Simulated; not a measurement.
# ZrSi47O96 at 3 levels of theory: results, times and hardware

The system is a supercell of composition ZrSi47O96. A run at the HSE06 level (144 atoms, 1×1×1 k mesh) took 7.9 min, on 8 threads of an Arm Neoverse V1, building on an earlier run. Every run below took under ten minutes.

Cell: 144 atoms, edges of 11.362, 14.372 and 14.189 Å, angles of 90°, 90° and 108.4°, 15.27 Å³ per atom. Single points with forces, computed with an electronic-structure code. Settings: a 1×1×1 k mesh; no spin polarisation. Each run used 8 threads of an Arm Neoverse V1.

| Method | Basis | Gap (eV) | Largest force (eV/Å) | Wall time | Notes |
| --- | --- | --- | --- | --- | --- |
| PBE | PAW (an earlier set), 420 eV | 5.51 | 0.014 | 18 s | started from an earlier run |
| r²SCAN | PAW (an earlier set), 500 eV | 6.13 | 0.403 | 48 s |  |
| HSE06 | PAW (an earlier set), 420 eV | 7.27 | 0.402 | 7.9 min | started from an earlier run; also populations and analysis of states |

No ratio to PBE is drawn for r²SCAN or HSE06, since the runs differ in settings. The gap is 1.76 eV wider with HSE06 than with PBE.

The HSE06 run was launched with `dft run input.yaml --threads 8 --pin off --max-ram 19783MiB --backend cpu --events-out ev --progress --plain --runs-dir out`.

Each time is the wall time of a single run on a host shared with other jobs, which makes it rough. The program was a development build of December 2026, and later builds may differ in speed. Gaps lie between the cell's highest filled and lowest empty level on the k mesh. Results belong to these settings; their convergence is not shown here.
